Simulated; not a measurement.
# How long does r²SCAN take for C3H2FMg?

C3H2FMg (SMILES [F][MgH-]12[C][C-]1[CH+]2) has 7 atoms, and is taken here with a charge of −1 and with spin multiplicity 1. A run at the r²SCAN-D4/def2-SVPD level (120 basis functions) finished in 0.74 s, on 2 threads of an AMD EPYC 9B45 (Zen 5).

Neighbour distances include: Mg–F 1.77 Å, Mg–C 2.26 to 2.51 Å, C–C 1.27 to 1.34 Å, Mg–H 1.58 Å. Single points, computed with an electronic-structure code. Each run used 2 threads of an AMD EPYC 9B45 (Zen 5).
- r²SCAN-D4 (def2-SVPD, 120 functions; no search from other starts): 0.74 s; energy −415.00588 hartree
- HF (STO-3G, 31 functions): 0.08 s; energy −408.19287 hartree

No cost ratio is given, since the runs differ in settings.

The r²SCAN-D4/def2-SVPD run was launched with `dft run input.yaml --threads 2 --pin off --max-ram 4350MiB --events-out events.jsonl --progress --plain --runs-dir runs`.

Each time is the wall time of a single run on a host shared with other jobs, which makes it rough. The times of the program are those of a development build of December 2026. Unless noted, its times include a search for a lower state from other starts. Results belong to these settings; their convergence is not shown here.
